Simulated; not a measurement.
# In2SiH4Cl: results and run times by method

In2SiH4Cl has 8 atoms, and is taken here with a charge of +1 and with spin multiplicity 3, which need not be its ground state. A run at the PBE0/def2-TZVPD level (237 basis functions) needed 90 s, on 2 threads of an Intel Xeon Platinum 8488C (Sapphire Rapids). Every run below took under five minutes.

Neighbour distances: In–Cl 2.62 to 2.71 Å, In–Si 2.61 Å, In–H 1.73 Å, Si–H 1.49 Å. Single point, run with an electronic-structure code. Settings: def2-TZVPD (237 functions); unrestricted; core potential. PBE0 took 90 s on 2 threads of an Intel Xeon Platinum 8488C (Sapphire Rapids). Result: energy −1131.81972 hartree.

Another geometry was used too. Neighbour distances: In–Cl 2.55 to 2.57 Å, In–Si 2.66 Å, In–H 1.81 Å, Si–H 1.47 Å. Single point, run with an electronic-structure code. Settings: def2-SVP (108 functions); unrestricted; no search from other starts; core potential. r²SCAN-D4 took 3.3 s on 2 threads of an Intel Xeon Platinum 8488C (Sapphire Rapids). Result: energy −1131.91454 hartree.

The PBE0/def2-TZVPD run was launched with `dft run input.yaml --threads 2 --pin off --max-ram 4350MiB --events-out events.jsonl --progress --plain --runs-dir runs`.

Each time is the wall time of a single run on a host shared with other jobs, which makes it rough. The program was a development build of December 2026, and later builds may differ in speed. Unless noted, its times include a search for a lower state from other starts. The results hold for the settings shown, and need not be converged.
